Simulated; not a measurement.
# How long does r²SCAN take for NiTe2?

The system is a crystal of composition NiTe2. A run at the r²SCAN level (6 atoms, 4×3×5 k mesh) took 25 s, on 1 thread of an Arm Neoverse V1. Every run below took under ten minutes.

Starting cell: 6 atoms, space group Pnnm, edges of 5.133, 6.254 and 3.818 Å, angles of 90°, 20.43 Å³ per atom. Relaxation of cell and atoms, computed with an electronic-structure code. Settings: plane waves to 420 eV with PAW; an 8×6×10 k mesh; no spin polarisation. PBEsol took 6.8 min on 1 thread of an Arm Neoverse V2. Result: relaxed volume 21.89 Å³/atom, no gap.

Another cell: 6 atoms, space group Pnnm, edges of 5.263, 6.370 and 3.990 Å, angles of 90°, 22.30 Å³ per atom. Single point with forces and stress, run with an electronic-structure code. Settings: plane waves to 500 eV with PAW; a 4×3×5 k mesh; no spin polarisation. r²SCAN took 25 s on 1 thread of an Arm Neoverse V1. Result: no gap, pressure 2.3 GPa, largest force 0.312 eV/Å.

The r²SCAN run was launched with `dft run input.yaml --threads 1 --pin off --max-ram 2560MiB --backend cpu --events-out ev --progress --plain --runs-dir out`.

Times are wall-clock times, each measured once on a host shared with other jobs, which makes it rough. The times of the program are those of a development build of December 2026. The results hold for the settings shown, and need not be converged.
